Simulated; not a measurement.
# Timings for CH4LiNSi: PBE, CCSD(T) and more

CH4LiNSi has 8 atoms, and is taken here as neutral and with spin multiplicity 1. A run at the CCSD(T)/def2-TZVPP level (179 basis functions) needed 38 s, on 2 threads of an Arm Neoverse V1. Every run below took under a minute.

Neighbour distances include: Si–N 1.58 Å, Si–C 1.87 Å, Li–N 1.71 Å, Si–H 1.50 Å. Single points, run with an electronic-structure code. Settings: def2-TZVPP (179 functions). Hardware for each run: 2 threads of an Arm Neoverse V1.

| Method | Energy (hartree) | Correlation energy (hartree) | HOMO–LUMO gap (eV) | Wall time | Notes |
| --- | --- | --- | --- | --- | --- |
| PBE-D4 | −392.03049 | – | – | 2.1 s |  |
| r²SCAN-D4 | −392.23347 | – | – | 4.3 s |  |
| B3LYP-D4 | −392.36336 | – | – | 2.9 s |  |
| PBE0-D4 | −392.06443 | – | 4.19 | 2.9 s |  |
| ωB97M-V | −392.24785 | – | – | 11 s |  |
| CCSD(T) | −391.66129 | −0.60200 | – | 38 s | 7 frozen orbitals |

On like hardware and at like settings, r²SCAN-D4 took about 2.0 times as long as PBE-D4, ωB97M-V about 5.0 times and CCSD(T) about 18 times.

The CCSD(T) run was launched with `dft run in.yaml --threads 2 --pin off --events-out ev --progress --plain --max-ram 4352MiB`.

Each time is the wall time of a single run on a host shared with other jobs, which makes it rough. The program was a development build of December 2026, and later builds may differ in speed. Unless noted, its times include a search for a lower state from other starts. Results belong to these settings; their convergence is not shown here.
